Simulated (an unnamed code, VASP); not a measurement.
Ta7 at 2 levels of theory: results, times and hardware

The system is a slab of composition Ta7. A relaxation of the atoms at the r²SCAN level (7 atoms, 11×11×1 k mesh) finished in 43 min in VASP, with 4 MPI ranks on an Intel Xeon 6975P-C (Granite Rapids).

Starting cell: 7 atoms, edges of 3.305, 3.305 and 24.914 Å, angles of 90°. Relaxation of the atoms, run with VASP 6.6.1. Settings: plane waves to 520 eV with PAW (Ta_pv); an 11×11×1 k mesh; no spin polarisation. r²SCAN took 43 min with 4 MPI ranks on an Intel Xeon 6975P-C (Granite Rapids). Result: no gap.

The time of r²SCAN includes a first step with PBE, which took 71 s.

Another structure of this composition, at the start: 7 atoms, edges of 3.254, 2.818 and 29.806 Å, angles of 90°, 90° and 54.7°. Relaxation of the atoms, run with the unnamed code. Settings: plane waves to 420 eV with PAW; a 14×14×1 k mesh; no spin polarisation; LDA. Result: no gap.

Each step of the r²SCAN run was launched with:
    mpirun -np 4 vasp_std > vasp.out

Times are wall-clock times, each measured once on a shared host, where other jobs can slow it. The results hold for the settings shown, and need not be converged.
